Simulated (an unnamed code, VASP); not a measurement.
# What r²SCAN cost for NaSi2P3

The system is a crystal of composition NaSi2P3. A relaxation of cell and atoms at the r²SCAN+rVV10 level (6 atoms, 6×6×10 k mesh) took 58 min in VASP, with 1 MPI rank on an AMD EPYC (Zen 5).

Starting cell: 6 atoms, space group Cmmm, edges of 8.055, 8.055 and 2.454 Å, angles of 90°, 90° and 143.4°, 15.81 Å³ per atom. Relaxation of cell and atoms, run with VASP 6.6.1. Settings: plane waves to 550 eV with PAW (Na_pv, P, Si); a 6×6×10 k mesh; no spin polarisation. r²SCAN+rVV10 took 58 min with 1 MPI rank on an AMD EPYC (Zen 5). Result: relaxed volume 15.99 Å³/atom, no gap.

The time of r²SCAN+rVV10 includes a first relaxation with PBE, which took 11 min.

Starting cell: 6 atoms, space group P1, edges of 6.766, 6.697 and 3.365 Å, angles of 88.7°, 91.6° and 136.1°, 17.62 Å³ per atom. Relaxation of cell and atoms, computed with the unnamed code. Further output: fields on a grid. Settings: plane waves to 420 eV with PAW; a 4×4×6 k mesh; no spin polarisation; PBEsol. Result: relaxed volume 17.75 Å³/atom, no gap.

Each step of the r²SCAN+rVV10 run was launched with `mpirun -np 1 vasp_std > vasp.out`.

Times are wall-clock times, each measured once on a host shared with other jobs, which makes it rough. The unnamed code was a development build of December 2026. The results hold for the settings shown, and need not be converged.
